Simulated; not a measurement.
CH6CaOSi: results and run times by method

CH6CaOSi has 10 atoms, and is taken here as neutral and with spin multiplicity 1. A run at the r²SCAN-D4/def2-SVP level (100 basis functions) took 2.5 s, on 2 threads of an Arm Neoverse V1. Every run below took under ten seconds.

Neighbour distances include: Ca–Si 2.84 Å, Ca–O 2.25 Å, Si–O 1.65 Å, Si–C 1.93 Å. Single points, run with an electronic-structure code. Hardware for each run: 2 threads of an Arm Neoverse V1.

Method     Basis                     Energy (hartree)  Wall time  Notes
r²SCAN-D4  def2-SVP (100 functions)  −1083.53699       2.5 s      no search from other starts
HF         STO-3G (38 functions)     −1070.15171       0.18 s

No cost ratio is given, since the runs differ in settings.

The r²SCAN-D4/def2-SVP run was launched with:
    dft run input.yaml --threads 2 --pin off --max-ram 4350MiB --events-out events.jsonl --progress --plain --runs-dir runs

Times are wall-clock times, each measured once on a shared host, where other jobs can slow it. The program was a development build of December 2026, and later builds may differ in speed. Unless noted, its times include a search for a lower state from other starts. Results belong to these settings; their convergence is not shown here.
